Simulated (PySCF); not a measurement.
# C3H4N2: results and run times by method

C3H4N2 (SMILES C#CC#N.N) has 9 atoms, and is taken here as neutral and with spin multiplicity 1. An NMR calculation at the PBE0/pcSseg-2 level (236 basis functions) took 25 s in PySCF, on 1 thread of an Arm Neoverse V2. Every run below took under a minute.

Neighbour distances: C–N 1.16 Å, C–C 1.21 to 1.38 Å, N–H 1.02 Å, C–H 1.09 Å. No bond of normal length joins C3HN and NH3, which come within 2.09 Å. TDDFT calculation with polarisability, computed with PySCF 2.14.0 (with in-house routines). Settings: def2-SVPD (132 functions); density fitting. CAM-B3LYP (6 singlets and 2 triplets) took 11 s on 1 thread of an Arm Neoverse V2. Result: lowest singlet excitation 5.14 eV, HOMO–LUMO gap 9.76 eV.

The geometry is the same as above. NMR calculation with field gradients, computed with PySCF 2.14.0 (with in-house routines). Settings: pcSseg-2 (236 functions); density fitting. PBE0 took 25 s on 1 thread of an Arm Neoverse V2. Result: mean C shielding 96.7 ppm, mean H shielding 29.61 ppm, HOMO–LUMO gap 7.27 eV.

Times are wall-clock times, each measured once on a shared host, where other jobs can slow it. The results hold for the settings shown, and need not be converged.
